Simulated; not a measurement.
Timings for B2SiHOCl: HF and r²SCAN

B2SiHOCl has 6 atoms, and is taken here as neutral and with spin multiplicity 1. A run at the r²SCAN-D4/def2-SVP level (83 basis functions) took 1.9 s, on 1 thread of an Arm Neoverse V2.

Neighbour distances include: Si–Cl 2.02 Å, B–Si 1.82 Å, B–O 1.20 Å, B–B 1.62 Å. Single points, computed with an electronic-structure code. Hardware for each run: 1 thread of an Arm Neoverse V2.

Method     Basis                    Energy (hartree)  Wall time  Notes
r²SCAN-D4  def2-SVP (83 functions)  −874.74749        1.9 s      no search from other starts
HF         STO-3G (34 functions)    −863.30018        0.18 s

No cost ratio is given, since the runs differ in settings.

The r²SCAN-D4/def2-SVP run was launched with:
    dft run input.yaml --threads 1 --pin off --max-ram 2610MiB --events-out events.jsonl --progress --plain --runs-dir runs

Times are wall-clock times, each measured once on a host shared with other jobs, which makes it rough. The times of the program are those of a development build of December 2026. Unless noted, its times include a search for a lower state from other starts. The results hold for the settings shown, and need not be converged.
